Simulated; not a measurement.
# C3H6F2O2Si at 3 levels of theory: results, times and hardware

C3H6F2O2Si (SMILES CC(C(=O)O)[SiH](F)F) has 14 atoms, and is taken here as neutral and with spin multiplicity 1. A run at the CCSD(T)/def2-SVP level (146 basis functions) needed 39 s, on 4 threads of an Arm Neoverse V1. Every run below took under a minute.

Neighbour distances include: Si–F 1.62 Å, Si–C 1.88 Å, C–O 1.21 to 1.35 Å, C–C 1.51 to 1.54 Å. Single points, computed with an electronic-structure code. Each one ran with 4 threads of an Arm Neoverse V1.
- MP2 (def2-TZVPP, 343 functions; 12 frozen orbitals): 9.6 s; energy −756.59968 hartree, correlation energy −1.58042 hartree
- CCSD(T) (def2-SVP, 146 functions; 12 frozen orbitals): 39 s; energy −755.65043 hartree, correlation energy −1.31510 hartree

No ratio is drawn from the two times, since the runs differ in settings.

Another geometry was used too. Neighbour distances include: Si–F 1.60 Å, Si–C 1.90 Å, C–O 1.20 to 1.34 Å, C–C 1.50 to 1.53 Å. Single point, computed with an electronic-structure code. Settings: def2-SVP (146 functions); no search from other starts. r²SCAN-D4 took 2.0 s on 4 threads of an Arm Neoverse V1. Result: energy −757.00938 hartree.

The CCSD(T)/def2-SVP run was launched with `dft run input.yaml --threads 4 --pin off --max-ram 7830MiB --events-out events.jsonl --progress --plain --runs-dir runs`.

Each time is the wall time of a single run on a host shared with other jobs, which makes it rough. The program was a development build of December 2026, and later builds may differ in speed. Unless noted, its times include a search for a lower state from other starts. Results belong to these settings; their convergence is not shown here.
